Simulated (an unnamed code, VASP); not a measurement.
# Timings for Cs2AgBiBr6: PBEsol, HSE06 and more

The system is a periodic cell of composition Cs2AgBiBr6. A run at the HSE06 level (40 atoms, 1×1×1 k mesh) took 48 s in the unnamed code, on 8 threads of an Intel Xeon Platinum 8488C (Sapphire Rapids).

Cell: 40 atoms, space group Fm-3m, edges of 11.189 Å, angles of 90°, 35.02 Å³ per atom. Single points, run with the unnamed code. Hardware for each run: 8 threads of an Intel Xeon Platinum 8488C (Sapphire Rapids).

| Method | Basis | k mesh | Gap (eV) | Wall time | Notes |
| --- | --- | --- | --- | --- | --- |
| PBEsol | PAW, 420 eV | 2×2×2 | 1.10 | 9.9 s | no spin polarisation |
| r²SCAN+SOC | fully relativistic PAW, 500 eV | 2×2×2 | 1.29 | 5.3 min | noncollinear spin; also fields on a grid |
| HSE06 | PAW, 420 eV | 1×1×1 | 2.94 | 48 s | no spin polarisation |

No ratio to PBEsol is drawn for r²SCAN+SOC or HSE06, since the runs differ in settings.

The cell is the same as above. Single points with forces and stress, run with VASP 6.6.1. Settings: no spin polarisation.

| Method | Basis | k mesh | Gap (eV) | Pressure (GPa) | Largest force (eV/Å) | Hardware | Notes |
| --- | --- | --- | --- | --- | --- | --- | --- |
| PBEsol | PAW (Ag, Bi_d, Br, Cs_sv), 520 eV | 2×2×2 | 1.10 | 0.0 | 0.022 | 1 × NVIDIA H100 + 1 MPI rank, AMD EPYC 7R13 (Zen 3) |  |
| HSE06 | PAW (Ag, Bi_d, Br, Cs_sv), 400 eV | 1×1×1 | 2.95 | 2.1 | 0.598 | 1 × NVIDIA H100 + 4 MPI ranks, AMD EPYC 7R13 (Zen 3) | PRECFOCK = Fast |

The HSE06 (unnamed code) run was launched with `dft run input.yaml --threads 8 --pin off --max-ram 40960MiB --backend cpu --events-out ev --progress --plain --runs-dir out`.

Times are wall-clock times, each measured once on a host shared with other jobs, which makes it rough. The unnamed code was a development build of December 2026, and later builds may differ in speed. With spin, its times can include a search for a lower state. Gaps are read on the k mesh, which can miss the band edges. Results belong to these settings; their convergence is not shown here.
